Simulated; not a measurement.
# How long does CCSD(T) take for C2H6AlO?

C2H6AlO (SMILES [CH2][Al]([CH3])[OH]) has 10 atoms, and is taken here as neutral and with spin multiplicity 4, which need not be its ground state. A run at the CCSD(T)/def2-SVP level (90 basis functions) needed 2.2 min, on 1 thread of an Arm Neoverse V2. Every run below took under five minutes.

Neighbour distances: Al–O 1.70 Å, Al–C 1.93 to 1.94 Å, O–H 0.96 Å, C–H 1.09 Å. Single points, run with an electronic-structure code. Settings: unrestricted. Each run used 1 thread of an Arm Neoverse V2.

| Method | Basis | Energy (hartree) | Correlation energy (hartree) | Wall time | Notes |
| --- | --- | --- | --- | --- | --- |
| PBE | def2-SVP (90 functions) | −396.72288 | – | 27 s |  |
| revPBE | def2-SVP (90 functions) | −396.95544 | – | 27 s |  |
| r²SCAN | def2-SVP (90 functions) | −396.93947 | – | 1.9 min |  |
| HF | def2-SVP (90 functions) | −395.59509 | – | 17 s |  |
| B3LYP | 6-31G* (76 functions) | −397.24279 | – | 34 s |  |
| PBE0 | def2-SVP (90 functions) | −396.74855 | – | 38 s |  |
| MP2 | def2-SVP (90 functions) | −396.08348 | −0.48839 | 15 s | 8 frozen orbitals |
| CCSD(T) | def2-SVP (90 functions) | −396.15366 | −0.55858 | 2.2 min | 8 frozen orbitals |

No ratio to PBE/def2-SVP is drawn for the higher levels, because of different settings or searches for a lower state. MP2/def2-SVP gives 87 % of the correlation energy of CCSD(T)/def2-SVP. The T1 diagnostic reaches 0.092, so coupled cluster is less dependable here than usual.

The CCSD(T)/def2-SVP run was launched with `dft run run.yaml --threads 1 --pin off --max-ram 2610MiB --events-out events.jsonl --progress --plain --runs-dir runs`.

Times are wall-clock times, each measured once on a host shared with other jobs, which makes it rough. The program was a development build of December 2026, and later builds may differ in speed. Unless noted, its times include a search for a lower state from other starts. Results belong to these settings; their convergence is not shown here.
